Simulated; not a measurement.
# C12H8F6IP at 2 levels of theory: results, times and hardware

C12H8F6IP has 28 atoms, and is taken here as neutral and with spin multiplicity 3, which need not be its ground state. A run at the PBE0-D4/def2-TZVP level (693 basis functions) finished in 14 s, on one NVIDIA H100 GPU and 2 threads of an AMD EPYC 7R13 (Zen 3). Every run below took under a minute.

Neighbour distances include: C–I 2.12 Å, P–F 1.58 to 1.62 Å, C–F 1.37 Å, C–C 1.39 to 1.49 Å. No bond of normal length joins PF5 and C12H8FI, which come within 2.46 Å. Single points, computed with an electronic-structure code. Settings: def2-TZVP (693 functions); unrestricted; no search from other starts; density fitting; core potential. Each one ran with one NVIDIA H100 GPU and 2 threads of an AMD EPYC 7R13 (Zen 3).
- PBE-D4 (started from an earlier run): 14 s; energy −1699.40714 hartree
- PBE0-D4: 14 s; energy −1699.47508 hartree

No ratio is drawn from the two times, since the runs differ in settings.

The PBE0-D4 run was launched with `dft run in.yaml --threads 2 --pin off --events-out ev --progress --plain --max-ram 32768MiB --backend cuda --devices 0, --max-vram 18GiB`.

Times are wall-clock times, each measured once on a host shared with other jobs, which makes it rough. Other jobs may have used the GPU too. The times of the program are those of a development build of December 2026. The results hold for the settings shown, and need not be converged.
